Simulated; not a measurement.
# How long does CCSD(T) take for K3?

K3 has 3 atoms, and is taken here with a charge of +1 and with spin multiplicity 1. A run at the CCSD(T)/def2-TZVPP level (99 basis functions) needed 3.0 s, on 4 threads of an Arm Neoverse V1, building on an earlier run. Every run below took under ten seconds.

Neighbour distances: K–K 4.17 Å. Single points, run with an electronic-structure code. Each one ran with 4 threads of an Arm Neoverse V1.

| Method | Basis | Energy (hartree) | Correlation energy (hartree) | HOMO–LUMO gap (eV) | Wall time | Notes |
| --- | --- | --- | --- | --- | --- | --- |
| PBE | def2-TZVP (99 functions) | −1798.97676 | – | 1.07 | 1.3 s | no search from other starts; started from an earlier run |
| r²SCAN | def2-TZVP (99 functions) | −1799.51225 | – | 1.26 | 2.8 s | no search from other starts; started from an earlier run |
| PBE0 | def2-TZVP (99 functions) | −1799.11979 | – | 1.93 | 1.6 s |  |
| CCSD(T) | def2-TZVPP (99 functions) | −1797.88261 | −0.53643 | – | 3.0 s | 15 frozen orbitals; no search from other starts; started from an earlier run |

No ratio to PBE/def2-TZVP is drawn for r²SCAN/def2-TZVP, PBE0/def2-TZVP or CCSD(T)/def2-TZVPP, because of different settings or a start from an earlier run.

The CCSD(T)/def2-TZVPP run was launched with `dft run in.yaml --threads 4 --pin off --events-out ev --progress --plain --max-ram 3916MiB`.

Times are wall-clock times, each measured once on a shared host, where other jobs can slow it. The times of the program are those of a development build of December 2026. Unless noted, its times include a search for a lower state from other starts. Results belong to these settings; their convergence is not shown here.
